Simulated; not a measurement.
# What PBE and CCSD(T) cost for SnHCl2F

SnHCl2F has 5 atoms, and is taken here as neutral and with spin multiplicity 1. A run at the CCSD(T)/def2-TZVPP level (179 basis functions) needed 49 s, on 4 threads of a virtual AMD Turin. Every run below took under a minute.

Neighbour distances: Sn–Cl 2.36 to 3.00 Å, Sn–F 1.99 Å, Cl–H 1.31 Å. The geometry need not be a minimum. Single points, run with an electronic-structure code. Settings: core potential. Each run used 4 threads of a virtual AMD Turin.

| Method | Basis | Energy (hartree) | Correlation energy (hartree) | HOMO–LUMO gap (eV) | Wall time | Notes |
| --- | --- | --- | --- | --- | --- | --- |
| LDA | def2-TZVPP (179 functions) | −1231.39324 | – | – | 1.1 s |  |
| PBE-D4 | def2-TZVPP (179 functions) | −1234.87515 | – | – | 1.4 s |  |
| B97M-V | def2-TZVPP (179 functions) | −1235.06263 | – | – | 6.0 s |  |
| r²SCAN-D4 | def2-TZVPP (179 functions) | −1235.31926 | – | – | 2.4 s |  |
| B3LYP-D4 | def2-TZVPP (179 functions) | −1235.45277 | – | – | 2.7 s |  |
| PBE0-D4 | def2-TZVPP (179 functions) | −1234.94773 | – | 5.67 | 2.7 s |  |
| ωB97M-V | def2-TZVPP (179 functions) | −1235.21960 | – | – | 8.0 s |  |
| B2PLYP | def2-TZVPP (179 functions) | −1234.81873 | – | – | 4.5 s | 15 frozen orbitals |
| MP2 | def2-QZVPP (309 functions) | −1233.82089 | −1.23650 | – | 11 s | 15 frozen orbitals |
| RPA@PBE | def2-TZVPP (179 functions) | −1233.93417 | −1.44573 | – | 4.2 s | 15 frozen orbitals |
| CCSD(T) | def2-TZVPP (179 functions) | −1233.56417 | −1.01332 | – | 49 s | 15 frozen orbitals |

At the same numerical settings on the same kind of machine, B2PLYP/def2-TZVPP took about 3.2 times as long as PBE-D4/def2-TZVPP, RPA@PBE/def2-TZVPP about 3.0 times and CCSD(T)/def2-TZVPP about 34 times. No ratio to PBE-D4/def2-TZVPP is drawn for MP2/def2-QZVPP, since the runs differ in settings.

The CCSD(T)/def2-TZVPP run was launched with `dft run in.yaml --threads 4 --pin off --events-out ev --progress --plain --max-ram 9574MiB`.

Each time is the wall time of a single run on a shared host, where other jobs can slow it. The program was a development build of December 2026, and later builds may differ in speed. Unless noted, its times include a search for a lower state from other starts. Results belong to these settings; their convergence is not shown here.
